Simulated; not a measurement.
# What PBE0 and CCSD(T) cost for InBSiO

InBSiO has 4 atoms, and is taken here as neutral and with spin multiplicity 1. A run at the CCSD(T)/def2-TZVPP level (154 basis functions) finished in 47 s, on 1 thread of an Intel Xeon 6975P-C (Granite Rapids). Every run below took under a minute.

Neighbour distances: In–Si 3.09 Å, In–B 2.68 Å, B–Si 1.99 Å, B–O 1.23 Å. Single points, run with an electronic-structure code. Settings: core potential. Each one ran with 1 thread of an Intel Xeon 6975P-C (Granite Rapids).
- PBE0 (def2-TZVPD, 176 functions; also forces): 9.6 s; energy −579.51102 hartree, HOMO–LUMO gap 1.53 eV, dipole 2.70 D
- CCSD(T) (def2-TZVPP, 154 functions; 11 frozen orbitals): 47 s; energy −578.45826 hartree, correlation energy −0.72268 hartree

No cost ratio is given, since the runs differ in settings.

The CCSD(T)/def2-TZVPP run was launched with `dft run input.yaml --threads 1 --pin off --max-ram 2610MiB --events-out events.jsonl --progress --plain --runs-dir runs`.

Times are wall-clock times, each measured once on a shared host, where other jobs can slow it. The program was a development build of December 2026, and later builds may differ in speed. Unless noted, its times include a search for a lower state from other starts. Results belong to these settings; their convergence is not shown here.
